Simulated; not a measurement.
# Al2F6 at 2 levels of theory: results, times and hardware

Al2F6 has 8 atoms, and is taken here as neutral and with spin multiplicity 1. A run at the r²SCAN-D4/def2-SVP level (120 basis functions) finished in 1.1 s, on 2 threads of an Intel Xeon Platinum 8581C (Emerald Rapids). Every run below took under ten seconds.

Neighbour distances: Al–Al 2.46 Å, Al–F 1.65 Å, F–F 1.40 Å. No bond of normal length joins Al2F4 and F2, which come within 2.90 Å. Single points, run with an electronic-structure code. Hardware for each run: 2 threads of an Intel Xeon Platinum 8581C (Emerald Rapids).

| Method | Basis | Energy (hartree) | HOMO–LUMO gap (eV) | Wall time | Notes |
| --- | --- | --- | --- | --- | --- |
| r²SCAN-D4 | def2-SVP (120 functions) | −1083.10614 | 3.40 | 1.1 s | no search from other starts |
| HF | STO-3G (48 functions) | −1066.31449 | – | 0.24 s |  |

No cost ratio is given, since the runs differ in settings.

The r²SCAN-D4/def2-SVP run was launched with `dft run input.yaml --threads 2 --pin off --max-ram 5220MiB --events-out events.jsonl --progress --plain --runs-dir runs`.

Each time is the wall time of a single run on a host shared with other jobs, which makes it rough. The program was a development build of December 2026, and later builds may differ in speed. Unless noted, its times include a search for a lower state from other starts. Results belong to these settings; their convergence is not shown here.
